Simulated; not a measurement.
# BHSeO at 2 levels of theory: results, times and hardware

BHSeO (SMILES B=[O+][Se-]) has 4 atoms, and is taken here as neutral and with spin multiplicity 1. A run at the r²SCAN-D4/def2-SVP level (65 basis functions) took 0.80 s, on 2 threads of an Arm Neoverse V1. Every run below took under ten seconds.

Neighbour distances: Se–O 1.89 Å, B–O 1.20 Å, B–H 1.14 Å. Single points, run with an electronic-structure code. Hardware for each run: 2 threads of an Arm Neoverse V1.

| Method | Basis | Energy (hartree) | Wall time | Notes |
| --- | --- | --- | --- | --- |
| r²SCAN-D4 | def2-SVP (65 functions) | −2501.74561 | 0.80 s | no search from other starts |
| HF | STO-3G (29 functions) | −2472.31337 | 0.10 s |  |

No ratio is drawn from the two times, since the runs differ in settings.

The r²SCAN-D4/def2-SVP run was launched with `dft run input.yaml --threads 2 --pin off --max-ram 4350MiB --events-out events.jsonl --progress --plain --runs-dir runs`.

Times are wall-clock times, each measured once on a host shared with other jobs, which makes it rough. The times of the program are those of a development build of December 2026. Unless noted, its times include a search for a lower state from other starts. The results hold for the settings shown, and need not be converged.
